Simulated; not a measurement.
# What PBE and r²SCAN cost for Ti36N36Cl2

The system is a slab of composition Ti36N36Cl2. A run at the r²SCAN level (74 atoms, 4×4×1 k mesh) finished in 1.8 min, on 8 threads of an Intel Xeon 6975P-C (Granite Rapids). Every run below took under five minutes.

Cell: 74 atoms, edges of 8.994, 8.994 and 21.860 Å, angles of 90°. Single points with forces, run with an electronic-structure code. Settings: a 4×4×1 k mesh; no spin polarisation.
- PBE (plane waves to 420 eV with PAW): 61 s on 8 threads of an Intel Xeon 6975P-C (Granite Rapids); no gap, largest force 2.144 eV/Å
- PBEsol (plane waves to 420 eV with PAW): 63 s on 8 threads of an Intel Xeon 6975P-C (Granite Rapids); no gap, largest force 2.433 eV/Å
- r²SCAN (plane waves to 500 eV with PAW): 1.8 min on 8 threads of an Intel Xeon 6975P-C (Granite Rapids); no gap, largest force 2.264 eV/Å
- r²SCAN (plane waves to 500 eV with PAW): 22 s on one NVIDIA H100 GPU and 4 threads of an AMD EPYC 7R13 (Zen 3); no gap, largest force 2.264 eV/Å

No ratio to PBE is drawn for r²SCAN (CPU) or r²SCAN (GPU), since the runs differ in hardware or settings. The forces show that the atoms are well away from equilibrium.

The r²SCAN (CPU) run was launched with `dft run input.yaml --threads 8 --pin off --max-ram 15360MiB --backend cpu --events-out ev --progress --plain --runs-dir out`.

Each time is the wall time of a single run on a shared host, where other jobs can slow it. Other jobs may have used the GPU too. The times of the program are those of a development build of December 2026. The results hold for the settings shown, and need not be converged.
